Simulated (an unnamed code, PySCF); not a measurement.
# The cost of calculations on CHCl2I

CHCl2I (SMILES ClC(Cl)I) has 5 atoms, and is taken here as neutral and with spin multiplicity 1. A run at the CCSD(T)/def2-TZVPP level (179 basis functions) needed 42 s in the unnamed code, on 8 threads of an Arm Neoverse N1.

Neighbour distances: C–I 2.18 Å, C–Cl 1.76 to 1.78 Å, C–H 1.09 Å. The geometry need not be a minimum. Single points, computed with the unnamed code. Settings: def2-TZVPP (179 functions); core potential. Each one ran with 8 threads of an Arm Neoverse N1.

| Method | Energy (hartree) | Correlation energy (hartree) | HOMO–LUMO gap (eV) | Dipole (D) | Wall time | Notes |
| --- | --- | --- | --- | --- | --- | --- |
| PBE-D4 | −1256.41772 | – | – | 0.91 | 1.5 s | also forces |
| r²SCAN-D4 | −1256.87716 | – | – | 0.98 | 3.3 s | also forces |
| BHLYP-D4 | −1256.77179 | – | – | 1.05 | 2.6 s | also forces |
| PBE0-D4 | −1256.51381 | – | 5.66 | 0.98 | 2.7 s | also forces |
| ωB97M-V | −1256.76527 | – | – | 0.99 | 6.5 s | also forces |
| CCSD(T) | −1255.21202 | −1.09024 | – | – | 42 s | 15 frozen orbitals |

On like hardware and at like settings, r²SCAN-D4 took about 2.2 times as long as PBE-D4, and ωB97M-V about 4.3 times. No ratio to PBE-D4 is drawn for CCSD(T), since the runs differ in settings.

Another geometry was used too. Neighbour distances: C–I 2.15 Å, C–Cl 1.75 Å, C–H 1.08 Å. Single points with forces, computed with PySCF 2.14.0. Settings: 3-21G (68 functions). Each run used 1 thread of an Intel Xeon at 2.5 GHz (Skylake/Cascade Lake).

| Method | Energy (hartree) | Correlation energy (hartree) | HOMO–LUMO gap (eV) | Dipole (D) | Notes |
| --- | --- | --- | --- | --- | --- |
| HF | −7840.08991 | – | 12.03 | 1.68 |  |
| B3LYP | −7844.46606 | – | 5.36 | 1.43 |  |
| MP2 | −7840.30585 | −0.21594 | – | – | 29 frozen orbitals |

The CCSD(T)/def2-TZVPP run was launched with `dft run in.yaml --threads 8 --pin off --events-out ev --progress --plain --max-ram 10444MiB`.

Each time is the wall time of a single run on a host shared with other jobs, which makes it rough. The times of the unnamed code are those of a development build of December 2026. Unless noted, its times include a search for a lower state from other starts. Results belong to these settings; their convergence is not shown here.
